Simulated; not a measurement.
# Timings for TiIF2: PBE, CCSD(T) and more

TiIF2 has 4 atoms, and is taken here as neutral and with spin multiplicity 4, which need not be its ground state. A run at the CCSD(T)/def2-QZVPP level (289 basis functions) finished in 28 s, on one NVIDIA H100 GPU and 2 threads of an AMD EPYC 7R13 (Zen 3). Every run below took under five minutes.

Neighbour distances: Ti–I 2.92 Å, Ti–F 1.78 to 1.86 Å. Single points, run with an electronic-structure code. Settings: unrestricted; core potential.

| Method | Basis | Energy (hartree) | Correlation energy (hartree) | Wall time | Hardware | Notes |
| --- | --- | --- | --- | --- | --- | --- |
| PBE | def2-TZVP (157 functions) | −1346.61627 | – | 15 s | 2 threads, AMD EPYC 7R13 (Zen 3) |  |
| r²SCAN | def2-TZVP (157 functions) | −1347.04411 | – | 32 s | 2 threads, AMD EPYC 7R13 (Zen 3) |  |
| B3LYP | def2-TZVP (157 functions) | −1347.14924 | – | 20 s | 2 threads, AMD EPYC 7R13 (Zen 3) |  |
| PBE0 | def2-TZVP (157 functions) | −1346.65564 | – | 22 s | 2 threads, AMD EPYC 7R13 (Zen 3) |  |
| CCSD(T) | def2-TZVPP (176 functions) | −1344.93764 | −0.75029 | 17 s | 1 × NVIDIA H100 + 2 threads, AMD EPYC 7R13 (Zen 3) | 20 frozen orbitals |
| CCSD(T) | def2-QZVPP (289 functions) | −1345.03590 | −0.82225 | 28 s | 1 × NVIDIA H100 + 2 threads, AMD EPYC 7R13 (Zen 3) | 20 frozen orbitals |

No ratio to PBE/def2-TZVP is drawn for the higher levels, because of different hardware or settings or searches for a lower state.

Neighbour distances at the start: Ti–I 2.72 Å, Ti–F 1.89 Å. Geometry optimisation, run with an electronic-structure code. Settings: def2-SVP (85 functions); unrestricted; core potential. PBE0 took 70 s on one NVIDIA H100 GPU and 2 threads of an AMD EPYC 7R13 (Zen 3). Result: energy −1346.28235 hartree, dipole 2.67 D.

The CCSD(T)/def2-QZVPP run was launched with `dft run in.yaml --threads 2 --pin off --events-out ev --progress --plain --max-ram 49920MiB --backend cuda --devices 0, --max-vram 37GiB`.

Times are wall-clock times, each measured once on a shared host, where other jobs can slow it. Other jobs may have used the GPU too. The times of the program are those of a development build of December 2026. Unless noted, its times include a search for a lower state from other starts. The results hold for the settings shown, and need not be converged.
